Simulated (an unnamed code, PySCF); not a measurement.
# Timings for C4H6BrFO: r²SCAN and more

C4H6BrFO (SMILES FC1(CBr)COC1) has 13 atoms, and is taken here as neutral and with spin multiplicity 1.

Neighbour distances include: C–Br 1.93 Å, C–F 1.38 Å, C–O 1.43 Å, C–C 1.52 to 1.53 Å. Single points, run with the unnamed code. Each one ran with 4 threads of an AMD EPYC 9R45 (Zen 5).

| Method | Basis | Energy (hartree) | Wall time | Notes |
| --- | --- | --- | --- | --- |
| r²SCAN-D4 | def2-SVP (146 functions) | −2904.47089 | 0.72 s | no search from other starts |
| HF | STO-3G (54 functions) | −2869.65183 | 0.14 s |  |

No ratio is drawn from the two times, since the runs differ in settings.

Neighbour distances include: C–Br 1.93 Å, C–F 1.38 Å, C–O 1.43 Å, C–C 1.52 to 1.53 Å. NMR calculation with field gradients, run with PySCF 2.14.0 (with in-house routines). Settings: pcSseg-1 (173 functions); density fitting; PBE0. Result: mean C shielding 111.5 ppm, mean H shielding 27.18 ppm, HOMO–LUMO gap 7.33 eV.

The r²SCAN-D4/def2-SVP run was launched with `dft run input.yaml --threads 4 --pin off --max-ram 7830MiB --events-out events.jsonl --progress --plain --runs-dir runs`.

Each time is the wall time of a single run on a shared host, where other jobs can slow it. The times of the unnamed code are those of a development build of December 2026. Unless noted, its times include a search for a lower state from other starts. The results hold for the settings shown, and need not be converged.
